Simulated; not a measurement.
C2H8N2Si2: results and run times by method

C2H8N2Si2 (SMILES C#C[SiH](N)N[SiH3]) has 14 atoms, and is taken here as neutral and with spin multiplicity 3, which need not be its ground state. A run at the B2PLYP/def2-QZVP level (608 basis functions) took 9.1 min, on 4 threads of an Arm Neoverse N1. Every run below took under ten minutes.

Neighbour distances include: Si–N 1.72 to 1.74 Å, Si–C 1.86 Å, C–C 1.20 Å, Si–H 1.46 to 1.47 Å. Single point, run with an electronic-structure code. Settings: def2-SVP (132 functions); unrestricted; no search from other starts. r²SCAN-D4 took 10 s on 2 threads of an Intel Xeon Platinum 8259CL (Cascade Lake). Result: energy −768.84957 hartree.

Another geometry was used too. Neighbour distances include: Si–N 1.72 to 1.74 Å, Si–C 1.85 Å, C–C 1.20 Å, Si–H 1.46 to 1.47 Å. Single point, run with an electronic-structure code. Settings: def2-QZVP (608 functions); unrestricted. B2PLYP (14 frozen orbitals) took 9.1 min on 4 threads of an Arm Neoverse N1. Result: energy −769.09092 hartree.

The B2PLYP/def2-QZVP run was launched with:
    dft run input.yaml --threads 4 --pin off --max-ram 10800MiB --backend cpu --events-out ev --progress --plain --runs-dir out

Times are wall-clock times, each measured once on a host shared with other jobs, which makes it rough. The times of the program are those of a development build of December 2026. Unless noted, its times include a search for a lower state from other starts. The results hold for the settings shown, and need not be converged.
